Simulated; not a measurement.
# CH5FN at 12 levels of theory: results, times and hardware

CH5FN has 8 atoms, and is taken here with a charge of −1 and with spin multiplicity 1. A run at the CCSD(T)/def2-TZVPPD level (199 basis functions) took 65 s, on 2 threads of an Arm Neoverse V1. Every run below took under five minutes.

Neighbour distances: C–N 1.44 Å, N–H 1.01 to 1.07 Å, C–H 1.10 to 1.11 Å. No bond of normal length joins F and CH5N, which come within 1.54 Å. The geometry need not be a minimum. Single points, run with an electronic-structure code. Each one ran with 2 threads of an Arm Neoverse V1.

| Method | Basis | Energy (hartree) | Correlation energy (hartree) | HOMO–LUMO gap (eV) | Wall time | Notes |
| --- | --- | --- | --- | --- | --- | --- |
| BLYP-D4 | def2-TZVPPD (199 functions) | −195.78312 | – | – | 2.1 s |  |
| PBE-D4 | def2-TZVPPD (199 functions) | −195.60679 | – | – | 1.6 s |  |
| B97M-V | def2-TZVPPD (199 functions) | −195.76791 | – | – | 7.5 s |  |
| r²SCAN-D4 | def2-TZVPPD (199 functions) | −195.71823 | – | – | 3.2 s |  |
| HF | STO-3G (20 functions) | −191.75531 | – | – | 0.10 s |  |
| B3LYP-D4 | def2-TZVPPD (199 functions) | −195.83845 | – | – | 2.4 s |  |
| PBE0-D4 | def2-TZVPPD (199 functions) | −195.60925 | – | 5.16 | 2.1 s |  |
| ωB97M-V | def2-TZVPPD (199 functions) | −195.73989 | – | – | 7.5 s |  |
| PBE-QIDH | def2-TZVPPD (199 functions) | −195.58249 | – | – | 4.1 s | 3 frozen orbitals |
| MP2 | def2-QZVPPD (357 functions) | −195.49231 | −0.74967 | – | 14 s | 3 frozen orbitals |
| RPA@PBE | def2-TZVPPD (199 functions) | −195.80337 | −1.10611 | – | 4.5 s | 3 frozen orbitals |
| CCSD(T) | def2-TZVPPD (199 functions) | −195.47783 | −0.74305 | – | 65 s | 3 frozen orbitals |

With matching settings and hardware, PBE-QIDH/def2-TZVPPD took about 2.5 times as long as PBE-D4/def2-TZVPPD, RPA@PBE/def2-TZVPPD about 2.7 times and CCSD(T)/def2-TZVPPD about 39 times. No ratio to PBE-D4/def2-TZVPPD is drawn for MP2/def2-QZVPPD, since the runs differ in settings.

The CCSD(T)/def2-TZVPPD run was launched with `dft run in.yaml --threads 2 --pin off --events-out ev --progress --plain --max-ram 4352MiB`.

Each time is the wall time of a single run on a host shared with other jobs, which makes it rough. The times of the program are those of a development build of December 2026. Unless noted, its times include a search for a lower state from other starts. Results belong to these settings; their convergence is not shown here.
